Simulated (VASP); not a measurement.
# The cost of calculations on Ga10Si4P10

The system is an interface cell of composition Ga10Si4P10. A run at the r²SCAN level (24 atoms, 4×3×1 k mesh) took 25 min in VASP, with 1 MPI rank on an Intel Xeon.

Cell: 24 atoms, edges of 3.842, 5.433 and 23.086 Å, angles of 90°. Single points with forces and stress, run with VASP 6.6.1. Settings: no spin polarisation.
- PBEsol (plane waves to 400 eV with PAW (Ga_d, P, Si); 6×4×1 mesh): 9.7 min with 1 MPI rank on an Intel Xeon (Emerald Rapids); gap 1.04 eV, largest force 0.016 eV/Å
- r²SCAN (plane waves to 440 eV with PAW (Ga_d, P, Si); 4×3×1 mesh; also fields on a grid): 25 min with 1 MPI rank on an Intel Xeon; gap 1.40 eV, largest force 0.081 eV/Å

No cost ratio is given, since the runs differ in hardware and settings. The time of r²SCAN includes a first step with PBE, which took 6.8 min.

Each step of the r²SCAN run was launched with `mpirun -np 1 vasp_std > vasp.out`.

Times are wall-clock times, each measured once on a host shared with other jobs, which makes it rough. Gaps lie between the cell's highest filled and lowest empty level on the k mesh. Results belong to these settings; their convergence is not shown here.
